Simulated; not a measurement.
# C5H9ClOS: results and run times by method

C5H9ClOS (SMILES CCOC=C(Cl)SC) has 17 atoms, and is taken here as neutral and with spin multiplicity 1. A run at the r²SCAN-D4/def2-SVP level (165 basis functions) finished in 2.3 s, on 4 threads of an Arm Neoverse V2. Every run below took under ten seconds.

Neighbour distances include: C–Cl 1.73 Å, C–S 1.77 to 1.82 Å, C–O 1.35 to 1.42 Å, C–C 1.33 to 1.52 Å. Single points, computed with an electronic-structure code. Hardware for each run: 4 threads of an Arm Neoverse V2.
- r²SCAN-D4 (def2-SVP, 165 functions; no search from other starts): 2.3 s; energy −1128.84365 hartree
- HF (STO-3G, 57 functions): 0.22 s; energy −1113.84091 hartree

No ratio is drawn from the two times, since the runs differ in settings.

The r²SCAN-D4/def2-SVP run was launched with `dft run input.yaml --threads 4 --pin off --max-ram 7830MiB --events-out events.jsonl --progress --plain --runs-dir runs`.

Each time is the wall time of a single run on a shared host, where other jobs can slow it. The times of the program are those of a development build of December 2026. Unless noted, its times include a search for a lower state from other starts. The results hold for the settings shown, and need not be converged.
